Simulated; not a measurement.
# What r²SCAN and CCSD(T) cost for C5H5BO2

C5H5BO2 (SMILES Bc1cc(C=O)co1) has 13 atoms, and is taken here as neutral and with spin multiplicity 1. A run at the CCSD(T)/def2-SVP level (137 basis functions) took 99 s, on 2 threads of an Intel Xeon at 2.5 GHz (Skylake/Cascade Lake).

Neighbour distances include: C–O 1.21 to 1.39 Å, C–C 1.38 to 1.47 Å, B–C 1.52 Å, C–H 1.09 to 1.12 Å. Single points, computed with an electronic-structure code. Hardware for each run: 2 threads of an Intel Xeon at 2.5 GHz (Skylake/Cascade Lake).

| Method | Basis | Energy (hartree) | Correlation energy (hartree) | Wall time | Notes |
| --- | --- | --- | --- | --- | --- |
| MP2 | def2-TZVPP (318 functions) | −368.09066 | −1.33004 | 37 s | 8 frozen orbitals |
| CCSD(T) | def2-SVP (137 functions) | −367.50610 | −1.16627 | 99 s | 8 frozen orbitals |

No ratio is drawn from the two times, since the runs differ in settings.

Another geometry was used too. Neighbour distances include: C–O 1.20 to 1.37 Å, C–C 1.38 to 1.46 Å, B–C 1.53 Å, C–H 1.07 to 1.11 Å. Single point, run with an electronic-structure code. Settings: def2-SVP (137 functions); no search from other starts. r²SCAN-D4 took 7.5 s on 2 threads of an Intel Xeon at 2.5 GHz (Skylake/Cascade Lake). Result: energy −368.31422 hartree, HOMO–LUMO gap 3.40 eV.

The CCSD(T)/def2-SVP run was launched with `dft run input.yaml --threads 2 --pin off --max-ram 5220MiB --events-out events.jsonl --progress --plain --runs-dir runs`.

Times are wall-clock times, each measured once on a shared host, where other jobs can slow it. The times of the program are those of a development build of December 2026. Unless noted, its times include a search for a lower state from other starts. The results hold for the settings shown, and need not be converged.
